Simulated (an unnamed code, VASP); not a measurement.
# What PBE and r²SCAN cost for LiFePO4

The system is a crystal of composition LiFePO4. A run at the r²SCAN level (14 atoms, 6×6×4 k mesh) needed 15 min in VASP, with 1 MPI rank on an Intel Xeon.

Starting cell: 14 atoms, space group Cmcm, edges of 4.967, 4.967 and 6.158 Å, angles of 90°, 90° and 112.4°, 10.03 Å³ per atom. Relaxation of the atoms, run with the unnamed code. Further output: populations. Settings: plane waves to 420 eV with PAW; an 8×8×6 k mesh; spin-polarised; PBE. Result: no gap, net moment 8.00 μB.

Another cell: 14 atoms, space group Cmcm, edges of 5.018, 5.018 and 6.221 Å, angles of 90°, 90° and 112.4°, 10.34 Å³ per atom. Single point with forces and stress, computed with VASP 6.6.1. Settings: plane waves to 520 eV with PAW (Fe, Li_sv, O, P); a 6×6×4 k mesh; no spin polarisation. r²SCAN took 15 min with 1 MPI rank on an Intel Xeon. Result: gap 1.34 eV, largest force 1.033 eV/Å.

The forces show that the atoms are well away from equilibrium. The time of r²SCAN includes a first step with PBE, which took 3.7 min.

Each step of the r²SCAN run was launched with `mpirun -np 1 vasp_std > vasp.out`.

Times are wall-clock times, each measured once on a shared host, where other jobs can slow it. Gaps are read on the k mesh, which can miss the band edges. Results belong to these settings; their convergence is not shown here.
